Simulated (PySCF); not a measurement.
# C6H16N: results and run times by method

C6H16N (SMILES CC[NH+](CC)CC) has 23 atoms, and is taken here with a charge of +1 and with spin multiplicity 1. An NMR calculation at the PBE0/pcSseg-1 level (199 basis functions) took 40 s in PySCF, on 1 thread of an Intel Xeon Platinum 8259CL (Cascade Lake). Every run below took under five minutes.

Neighbour distances: C–N 1.50 Å, C–C 1.51 Å, N–H 1.03 Å, C–H 1.10 Å. TDDFT calculation with polarisability, computed with PySCF 2.14.0 (with in-house routines). Settings: def2-SVPD (268 functions); density fitting; continuum solvent, cyclohexane. ωB97X-D (6 singlets) took 78 s on 1 thread of an Intel Xeon Platinum 8259CL (Cascade Lake). Result: lowest singlet excitation 10.00 eV, HOMO–LUMO gap 14.35 eV.

The geometry is the same as above. NMR calculation, run with PySCF 2.14.0 (with in-house routines). Settings: pcSseg-1 (199 functions); density fitting; continuum solvent, water. PBE0 took 40 s on 1 thread of an Intel Xeon Platinum 8259CL (Cascade Lake). Result: mean C shielding 152.5 ppm, mean H shielding 29.09 ppm, HOMO–LUMO gap 11.18 eV.

Each time is the wall time of a single run on a host shared with other jobs, which makes it rough. Results belong to these settings; their convergence is not shown here.
